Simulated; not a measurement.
How long does r²SCAN take for NaCdF3?

The system is a crystal of composition NaCdF3. A relaxation of cell and atoms at the r²SCAN+rVV10 level (5 atoms, 6×6×6 k mesh) finished in 72 s, on 2 threads of an Intel Xeon at 2.5 GHz (Skylake/Cascade Lake).

Starting cell: 5 atoms, space group R3m, edges of 4.387 Å, angles of 88.3°, 16.87 Å³ per atom. Relaxation of cell and atoms, computed with an electronic-structure code. Settings: plane waves to 500 eV with PAW; a 6×6×6 k mesh; no spin polarisation. r²SCAN+rVV10 took 72 s on 2 threads of an Intel Xeon at 2.5 GHz (Skylake/Cascade Lake). Result: relaxed volume 16.67 Å³/atom, gap 3.59 eV.

Starting cell: 10 atoms, space group P1, edges of 4.358, 8.703 and 4.429 Å, angles of 88.8°, 88.1° and 89.3°, 16.79 Å³ per atom. Relaxation of cell and atoms, computed with an electronic-structure code. Settings: plane waves to 420 eV with PAW; a 4×2×4 k mesh; no spin polarisation. PBEsol took 3.9 min on 2 threads of an Intel Xeon at 2.5 GHz (Skylake/Cascade Lake). Result: relaxed volume 15.25 Å³/atom, gap 3.35 eV.

The r²SCAN+rVV10 run was launched with:
    dft run input.yaml --threads 2 --pin off --max-ram 2211MiB --backend cpu --events-out ev --progress --plain --runs-dir out

Times are wall-clock times, each measured once on a host shared with other jobs, which makes it rough. The times of the program are those of a development build of December 2026. Gaps are read on the k mesh, which can miss the band edges. The results hold for the settings shown, and need not be converged.
